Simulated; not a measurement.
# What revPBE0 and B3LYP cost for CH3AlFNS

CH3AlFNS has 8 atoms, and is taken here with a charge of +1 and with spin multiplicity 2. A run at the B3LYP-D3(BJ)-ATM/def2-mTZVPP level (131 basis functions) needed 3.9 s, on 2 threads of an Arm Neoverse V1.

Neighbour distances include: Al–S 2.16 Å, Al–F 1.65 Å, Al–C 1.97 Å, C–N 1.27 Å. Single point, computed with an electronic-structure code. Settings: def2-mTZVPP (131 functions); unrestricted; no search from other starts. B3LYP-D3(BJ)-ATM took 3.9 s on 2 threads of an Arm Neoverse V1. Result: energy −835.01201 hartree.

Another geometry was used too. Neighbour distances include: Al–S 2.17 Å, Al–F 1.67 Å, Al–C 1.95 Å, C–N 1.31 Å. The geometry need not be a minimum. Single point with forces, run with an electronic-structure code. Settings: cc-pVDZ (93 functions); unrestricted. revPBE0 took 5.5 s on 2 threads of an Arm Neoverse V1. Result: energy −834.65538 hartree.

The B3LYP-D3(BJ)-ATM/def2-mTZVPP run was launched with `dft run in.yaml --threads 2 --pin off --events-out ev --progress --plain --max-ram 4352MiB`.

Times are wall-clock times, each measured once on a shared host, where other jobs can slow it. The times of the program are those of a development build of December 2026. Unless noted, its times include a search for a lower state from other starts. The results hold for the settings shown, and need not be converged.
